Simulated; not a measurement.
# C2HOS: results and run times by method

C2HOS (SMILES C#S#C[O-]) has 5 atoms, and is taken here with a charge of −1 and with spin multiplicity 1. A run at the r²SCAN-D4/def2-SVPD level (98 basis functions) took 1.2 s, on 1 thread of an Intel Xeon 6975P-C (Granite Rapids).

Neighbour distances: C–S 1.65 to 2.24 Å, C–O 1.18 Å, C–H 1.13 Å. Single points, computed with an electronic-structure code. Each one ran with 1 thread of an Intel Xeon 6975P-C (Granite Rapids).

| Method | Basis | Energy (hartree) | Wall time | Notes |
| --- | --- | --- | --- | --- |
| r²SCAN-D4 | def2-SVPD (98 functions) | −549.81024 | 1.2 s | no search from other starts |
| HF | STO-3G (25 functions) | −542.09837 | 0.10 s |  |

No ratio is drawn from the two times, since the runs differ in settings.

The r²SCAN-D4/def2-SVPD run was launched with `dft run input.yaml --threads 1 --pin off --max-ram 2610MiB --events-out events.jsonl --progress --plain --runs-dir runs`.

Times are wall-clock times, each measured once on a host shared with other jobs, which makes it rough. The times of the program are those of a development build of December 2026. Unless noted, its times include a search for a lower state from other starts. The results hold for the settings shown, and need not be converged.
